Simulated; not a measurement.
# How long does PBE0 take for Mg6N3?

Mg6N3 has 9 atoms, and is taken here with a charge of −1 and with spin multiplicity 1. A run at the PBE0-D4/def2-TZVPD level (321 basis functions) needed 14 s, on one NVIDIA H100 GPU and 2 threads of an AMD EPYC 7R13 (Zen 3). Every run below took under a minute.

Neighbour distances: Mg–Mg 2.68 to 3.34 Å, Mg–N 1.95 to 2.20 Å. Single points, run with an electronic-structure code. Settings: def2-TZVPD (321 functions); no search from other starts. Each run used one NVIDIA H100 GPU and 2 threads of an AMD EPYC 7R13 (Zen 3).
- PBE-D4 (started from an earlier run): 14 s; energy −1364.00403 hartree, HOMO–LUMO gap 0.19 eV
- CAM-B3LYP-D4 (started from an earlier run): 12 s; energy −1364.79220 hartree, HOMO–LUMO gap 2.35 eV
- PBE0-D4: 14 s; energy −1364.07143 hartree, HOMO–LUMO gap 1.09 eV

No ratio to PBE-D4 is drawn for CAM-B3LYP-D4 or PBE0-D4, because of different settings or a start from an earlier run. The highest filled level lies above zero in at least one run, where the extra charge is then held only by the finite basis.

The starting geometry is the same as above. Geometry optimisation, computed with an electronic-structure code. Settings: def2-SVPD (186 functions); no search from other starts. r²SCAN-D4 took 29 s on one NVIDIA H100 GPU and 2 threads of an AMD EPYC 7R13 (Zen 3). Result: energy −1364.06629 hartree, HOMO–LUMO gap 0.53 eV.

The PBE0-D4/def2-TZVPD run was launched with `dft run in.yaml --threads 2 --pin off --events-out ev --progress --plain --max-ram 32768MiB --backend cuda --devices 0, --max-vram 18GiB`.

Each time is the wall time of a single run on a host shared with other jobs, which makes it rough. Other jobs may have used the GPU too. The times of the program are those of a development build of December 2026. The results hold for the settings shown, and need not be converged.
